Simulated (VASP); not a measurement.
# SnSi30: results and run times by method

The system is a supercell of composition SnSi30 with a charge of −1 per cell. A run at the r²SCANh level (31 atoms, 1×1×1 k mesh) took 16 min in VASP, with 1 MPI rank on an AMD EPYC (Zen 5).

Cell: 31 atoms, edges of 9.474 Å, angles of 109.5°, 21.12 Å³ per atom. Single points with forces, stress and populations, computed with VASP 6.6.1. Settings: a 1×1×1 k mesh; spin-polarised; total moment held.
- PBE (plane waves to 400 eV with PAW (Si, Sn_d)): 3.6 min with 1 MPI rank on an AMD EPYC (Zen 3); largest force 0.016 eV/Å, net moment 1.00 μB
- r²SCANh (plane waves to 440 eV with PAW (Si, Sn_d); PRECFOCK = Fast): 16 min with 1 MPI rank on an AMD EPYC (Zen 5); largest force 0.231 eV/Å, net moment 1.00 μB

No cost ratio is given, since the runs differ in hardware and settings. The time of r²SCANh includes a first step with PBE, which took 2.6 min.

Each step of the r²SCANh run was launched with `mpirun -np 1 vasp_gam > vasp.out`.

Each time is the wall time of a single run on a host shared with other jobs, which makes it rough. The 1×1×1 mesh is coarse, and a denser one would cost more. The results hold for the settings shown, and need not be converged.
